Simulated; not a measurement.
# C6H7F: results and run times by method

C6H7F (SMILES C#CC1CCC1F) has 14 atoms, and is taken here as neutral and with spin multiplicity 3, which need not be its ground state. A run at the PBE0/def2-SVPD level (199 basis functions) finished in 1.7 min, on 2 threads of an AMD EPYC (Zen 3). Every run below took under five minutes.

Neighbour distances: C–F 1.37 Å, C–C 1.21 to 1.56 Å, C–H 1.07 to 1.10 Å. Single point, computed with an electronic-structure code. Settings: def2-SVPD (199 functions); unrestricted. PBE0 took 1.7 min on 2 threads of an AMD EPYC (Zen 3). Result: energy −331.79672 hartree.

Another geometry was used too. Neighbour distances: C–F 1.37 Å, C–C 1.20 to 1.55 Å, C–H 1.05 to 1.09 Å. Single point, run with an electronic-structure code. Settings: def2-SVP (133 functions); unrestricted; no search from other starts. r²SCAN-D4 took 23 s on 2 threads of an AMD EPYC (Zen 3). Result: energy −331.95418 hartree.

The PBE0/def2-SVPD run was launched with `dft run input.yaml --threads 2 --pin off --max-ram 5220MiB --events-out events.jsonl --progress --plain --runs-dir runs`.

Each time is the wall time of a single run on a host shared with other jobs, which makes it rough. The program was a development build of December 2026, and later builds may differ in speed. Unless noted, its times include a search for a lower state from other starts. Results belong to these settings; their convergence is not shown here.
